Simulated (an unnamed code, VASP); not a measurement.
# How long does r²SCAN take for K3ScI6?

The system is a crystal of composition K3ScI6. A relaxation of cell and atoms at the r²SCAN+rVV10 level (10 atoms, 4×4×4 k mesh) needed 6.4 min in the unnamed code, on 4 threads of an Intel Xeon at 2.5 GHz (Skylake/Cascade Lake).

Starting cell: 10 atoms, space group R-3, edges of 8.342 Å, angles of 62.8°, 43.60 Å³ per atom. Relaxation of cell and atoms, computed with the unnamed code. Further output: fields on a grid. Settings: plane waves to 500 eV with PAW; a 4×4×4 k mesh; no spin polarisation. r²SCAN+rVV10 took 6.4 min on 4 threads of an Intel Xeon at 2.5 GHz (Skylake/Cascade Lake). Result: relaxed volume 43.58 Å³/atom, gap 2.83 eV.

The cell is the same as at the start above. Single point with forces and stress, run with VASP 6.6.1. Settings: plane waves to 520 eV with PAW (I, K_sv, Sc_sv); a 4×4×4 k mesh; no spin polarisation; PBEsol. Result: gap 2.50 eV, pressure 0.0 GPa, largest force 0.009 eV/Å.

The r²SCAN+rVV10 run was launched with `dft run input.yaml --threads 4 --pin off --max-ram 4608MiB --backend cpu --events-out ev --progress --plain --runs-dir out`.

Each time is the wall time of a single run on a shared host, where other jobs can slow it. The times of the unnamed code are those of a development build of December 2026. Gaps are read on the k mesh, which can miss the band edges. Results belong to these settings; their convergence is not shown here.
